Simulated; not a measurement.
Ta3B4: results and run times by method

The system is a crystal of composition Ta3B4. A relaxation of cell and atoms at the r²SCAN level (7 atoms, 16×16×16 k mesh) took 3.7 min, on 4 threads of an Arm Neoverse V1.

Starting cell: 7 atoms, space group Immm, edges of 7.371 Å, angles of 155.4°, 154.2° and 35.9°, 10.34 Å³ per atom. Relaxations of cell and atoms, run with an electronic-structure code. Settings: a 16×16×16 k mesh; no spin polarisation.

Method  Basis        Relaxed volume (Å³/atom)  Gap (eV)  Wall time  Hardware
PBE     PAW, 420 eV  10.42                     none      92 s       4 threads, Arm Neoverse V2
r²SCAN  PAW, 500 eV  10.30                     none      3.7 min    4 threads, Arm Neoverse V1

No cost ratio is given, since the runs differ in hardware and settings.

The r²SCAN run was launched with:
    dft run input.yaml --threads 4 --pin off --max-ram 8192MiB --backend cpu --events-out ev --progress --plain --runs-dir out

Each time is the wall time of a single run on a host shared with other jobs, which makes it rough. The program was a development build of December 2026, and later builds may differ in speed. Results belong to these settings; their convergence is not shown here.
